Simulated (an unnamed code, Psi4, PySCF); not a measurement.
# NaBr: results and run times by method

NaBr has 2 atoms, and is taken here as neutral and with spin multiplicity 1. A run at the CCSD(T)/def2-QZVPP level (147 basis functions) finished in 11 s in the unnamed code, on 1 thread of an Arm Neoverse V1.

Neighbour distances: Na–Br 2.51 Å. The geometry need not be a minimum. Single points, computed with the unnamed code.

| Method | Basis | Energy (hartree) | Correlation energy (hartree) | HOMO–LUMO gap (eV) | Dipole (D) | Wall time | Hardware | Notes |
| --- | --- | --- | --- | --- | --- | --- | --- | --- |
| PBE | 6-31G (42 functions) | −2735.63189 | – | 2.57 | – | 0.66 s | 1 thread, Arm Neoverse V1 |  |
| r²SCAN | 6-31G (42 functions) | −2736.08153 | – | – | 9.56 | 1.8 s | 1 thread, Arm Neoverse V1 | also forces |
| HF | cc-pVDZ (45 functions) | −2734.32314 | – | 8.39 | – | 0.42 s | 1 thread, Intel Xeon Platinum 8581C (Emerald Rapids) |  |
| B3LYP | 6-31G (42 functions) | −2736.18274 | – | – | – | 1.1 s | 1 thread, Arm Neoverse V1 |  |
| CAM-B3LYP | 6-31G (42 functions) | −2736.25624 | – | – | – | 1.2 s | 1 thread, Arm Neoverse V1 |  |
| PBE0 | 6-31G (42 functions) | −2735.74209 | – | 4.27 | 9.48 | 1.4 s | 1 thread, Arm Neoverse V1 | also forces |
| B2PLYP | 6-31G (42 functions) | −2735.56728 | – | – | – | 1.3 s | 1 thread, Arm Neoverse V1 | 19 frozen orbitals |
| MP2 | def2-SVPD (59 functions) | −2734.26780 | −0.28281 | – | – | 1.7 s | 1 thread, Intel Xeon Platinum 8581C (Emerald Rapids) | no frozen orbitals; also forces |
| RPA@PBE | 6-31G (42 functions) | −2734.03849 | −0.07260 | – | – | 1.3 s | 1 thread, Arm Neoverse V1 | 19 frozen orbitals |
| MRCISD+Q(2,2) | 6-31G (42 functions) | −2734.02484 | – | – | – | 1.8 s | 1 thread, Arm Neoverse V1 | frozen core |
| SC-NEVPT2(2,2) | 6-31G (42 functions) | −2734.01986 | – | – | – | 1.6 s | 1 thread, Arm Neoverse V1 | frozen core |
| CCSD(T) | 6-31G (42 functions) | −2734.02528 | −0.04711 | – | – | 0.90 s | 1 thread, Arm Neoverse V1 | 19 frozen orbitals; also forces |
| CCSD(T) | def2-QZVPP (147 functions) | −2734.62217 | −0.21295 | – | – | 11 s | 1 thread, Arm Neoverse V1 | 19 frozen orbitals |
| BCCD(T) | 6-31G (42 functions) | −2734.02528 | −0.04711 | – | – | 0.57 s | 1 thread, Arm Neoverse V1 | 19 frozen orbitals |
| CCSDT(Q) | 6-31G (42 functions) | −2734.02540 | −0.04723 | – | – | 1.2 s | 1 thread, Arm Neoverse V1 | 19 frozen orbitals |
| CCSDTQ | 6-31G (42 functions) | −2734.02539 | −0.04722 | – | – | 9.5 s | 1 thread, Arm Neoverse V1 | 19 frozen orbitals |
| full CI | 6-31G (42 functions) | −2734.02539 | – | – | – | 68 s | 1 thread, Arm Neoverse V1 | 19 frozen orbitals |

On like hardware and at like settings, SC-NEVPT2(2,2)/6-31G took about 1.5 times as long as B3LYP/6-31G, CCSDTQ/6-31G about 8.8 times and full CI/6-31G about 63 times. No ratio to B3LYP/6-31G is drawn for some of the others, because of different hardware or settings or a very short run. CCSDTQ/6-31G lies 0.11 millihartree below CCSD(T)/6-31G.

Neighbour distances at the start: Na–Br 2.51 Å. Geometry optimisations, computed with the unnamed code.

| Method | Basis | Energy (hartree) | Correlation energy (hartree) | Dipole (D) | Wall time | Hardware | Notes |
| --- | --- | --- | --- | --- | --- | --- | --- |
| PBE-D4 | def2-TZVPP (80 functions) | −2736.01800 | – | 8.53 | 2.4 s | 2 threads, virtual AMD Turin (Zen 5) |  |
| r²SCAN-D4 | def2-TZVPP (80 functions) | −2736.47946 | – | 9.01 | 4.2 s | 2 threads, virtual AMD Turin (Zen 5) |  |
| B3LYP-D4 | def2-TZVPP (80 functions) | −2736.56777 | – | 8.75 | 3.5 s | 2 threads, virtual AMD Turin (Zen 5) |  |
| MP2 | def2-TZVPP (80 functions) | −2734.79886 | −0.44573 | – | 33 s | 1 thread, Intel Xeon at 2.5 GHz (Skylake/Cascade Lake) | 10 frozen orbitals |
| CCSD(T) | cc-pV(T+d)Z | −2734.70031 | −0.29423 | – | 19 s | 4 threads, Intel Xeon Platinum 8375C (Ice Lake) | 10 frozen orbitals |

No ratio to PBE-D4/def2-TZVPP is drawn for the higher levels, because of different hardware or settings or possibly different numbers of steps. A busy host probably lengthened the run of MP2/def2-TZVPP.

Neighbour distances: Na–Br 2.51 Å. Single points, computed with PySCF 2.14.0. Settings: cc-pVTZ (77 functions). Each one ran with 1 thread of an Arm Neoverse V1.

| Method | Energy (hartree) | Correlation energy (hartree) | HOMO–LUMO gap (eV) | Dipole (D) | Notes |
| --- | --- | --- | --- | --- | --- |
| PBE | −2736.06806 | – | 2.77 | 8.49 |  |
| r²SCAN | −2736.53022 | – | 3.72 | 9.00 |  |
| PBE0 | −2736.17458 | – | 4.49 | 8.88 |  |
| B2PLYP | −2736.06407 | – | – | – | 10 frozen orbitals |
| CCSD(T) | −2734.67014 | −0.26501 | – | – | 10 frozen orbitals |

The geometry is the same as just above. Single points, computed with Psi4 1.11. Settings: cc-pVTZ (77 functions).

| Method | Energy (hartree) | Correlation energy (hartree) | HOMO–LUMO gap (eV) | Dipole (D) | Notes |
| --- | --- | --- | --- | --- | --- |
| PBE | −2736.06811 | – | 2.77 | 8.49 |  |
| r²SCAN | −2736.53036 | – | 3.72 | 9.00 | also forces |
| B3LYP | −2736.61803 | – | 3.94 | 8.72 | also forces |
| B2PLYP | −2736.06411 | – | – | – | 10 frozen orbitals; density fitting for correlation |
| CCSD(T) | −2734.67013 | −0.26494 | – | – | 10 frozen orbitals |

The CCSD(T)/def2-QZVPP run was launched with `dft run in.yaml --threads 1 --pin off --events-out ev --progress --plain --max-ram 2393MiB`.

Each time is the wall time of a single run on a host shared with other jobs, which makes it rough. The times of the unnamed code are those of a development build of December 2026. Unless noted, its times include a search for a lower state from other starts. The results hold for the settings shown, and need not be converged.
